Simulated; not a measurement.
# Timings for C5H9FO2: r²SCAN, CCSD(T) and more

C5H9FO2 (SMILES COC1(F)CCOC1) has 17 atoms, and is taken here as neutral and with spin multiplicity 1. A run at the CCSD(T)/def2-SVP level (157 basis functions) finished in 5.7 min, on 2 threads of an AMD EPYC (Zen 3). Every run below took under ten minutes.

Neighbour distances: C–F 1.40 Å, C–O 1.37 to 1.42 Å, C–C 1.53 to 1.54 Å, C–H 1.10 to 1.11 Å. Single points, computed with an electronic-structure code. Each one ran with 2 threads of an AMD EPYC (Zen 3).
- MP2 (def2-TZVPP, 374 functions; 8 frozen orbitals): 73 s; energy −445.45992 hartree, correlation energy −1.55778 hartree
- CCSD(T) (def2-SVP, 157 functions; 8 frozen orbitals): 5.7 min; energy −444.71974 hartree, correlation energy −1.33809 hartree

No cost ratio is given, since the runs differ in settings.

Another geometry was used too. Neighbour distances: C–F 1.40 Å, C–O 1.37 to 1.42 Å, C–C 1.53 to 1.54 Å, C–H 1.09 to 1.10 Å. Single point, computed with an electronic-structure code. Settings: def2-SVP (157 functions); no search from other starts. r²SCAN-D4 took 11 s on 2 threads of an AMD EPYC (Zen 3). Result: energy −445.64719 hartree, HOMO–LUMO gap 7.78 eV.

The CCSD(T)/def2-SVP run was launched with `dft run input.yaml --threads 2 --pin off --max-ram 5220MiB --events-out events.jsonl --progress --plain --runs-dir runs`.

Each time is the wall time of a single run on a host shared with other jobs, which makes it rough. The program was a development build of December 2026, and later builds may differ in speed. Unless noted, its times include a search for a lower state from other starts. Results belong to these settings; their convergence is not shown here.
